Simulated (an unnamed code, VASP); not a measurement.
# Timings for FeGa15P16: PBE and HSE06

The system is a supercell of composition FeGa15P16 with a charge of −1 per cell. A run at the HSE06 level (32 atoms, 1×1×1 k mesh) needed 6.8 min in VASP, on one NVIDIA H100 GPU and 1 MPI rank on an Intel Xeon Platinum 8481C (Sapphire Rapids).

Cell: 32 atoms, edges of 9.535 Å, angles of 109.5°, 20.86 Å³ per atom. Single point with forces, stress and populations, computed with VASP 6.6.1. Settings: plane waves to 520 eV with PAW (Fe, Ga_d, P); a 1×1×1 k mesh; spin-polarised; total moment held. HSE06 (PRECFOCK = Fast) took 6.8 min on one NVIDIA H100 GPU and 1 MPI rank on an Intel Xeon Platinum 8481C (Sapphire Rapids). Result: largest force 0.663 eV/Å, net moment 4.00 μB.

The forces show that the atoms are well away from equilibrium. The time of HSE06 includes a first step with PBE, which took 2.1 min.

Another structure of this composition, at the start: 32 atoms, edges of 9.535 Å, angles of 109.5°, 20.85 Å³ per atom. Relaxation of the atoms, run with the unnamed code. Further output: populations and fields on a grid. Settings: plane waves to 420 eV with PAW; a 2×2×2 shifted k mesh; spin-polarised; PBE. Result: no gap, net moment 4.00 μB.

Each step of the HSE06 run was launched with `mpirun -np 1 vasp_gam > vasp.out`.

Times are wall-clock times, each measured once on a shared host, where other jobs can slow it. Other jobs may have used the GPU too. The unnamed code was a development build of December 2026. The 1×1×1 mesh is coarse, and a denser one would cost more. The results hold for the settings shown, and need not be converged.
